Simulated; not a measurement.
# How long does r²SCAN take for BSi2H7?

BSi2H7 (SMILES [SiH2+][BH2-][SiH3]) has 10 atoms, and is taken here as neutral and with spin multiplicity 1. A run at the r²SCAN-D4/def2-SVP level (85 basis functions) needed 1.2 s, on 2 threads of an Intel Xeon at 2.7 GHz.

Neighbour distances: B–Si 1.92 to 2.01 Å, Si–H 1.47 to 1.48 Å, B–H 1.20 Å. Single points, computed with an electronic-structure code. Each run used 2 threads of an Intel Xeon at 2.7 GHz.
- r²SCAN-D4 (def2-SVP, 85 functions; no search from other starts): 1.2 s; energy −607.68983 hartree
- HF (STO-3G, 30 functions): 0.16 s; energy −599.58085 hartree

No ratio is drawn from the two times, since the runs differ in settings.

The r²SCAN-D4/def2-SVP run was launched with `dft run input.yaml --threads 2 --pin off --max-ram 4350MiB --events-out events.jsonl --progress --plain --runs-dir runs`.

Each time is the wall time of a single run on a host shared with other jobs, which makes it rough. The times of the program are those of a development build of December 2026. Unless noted, its times include a search for a lower state from other starts. Results belong to these settings; their convergence is not shown here.
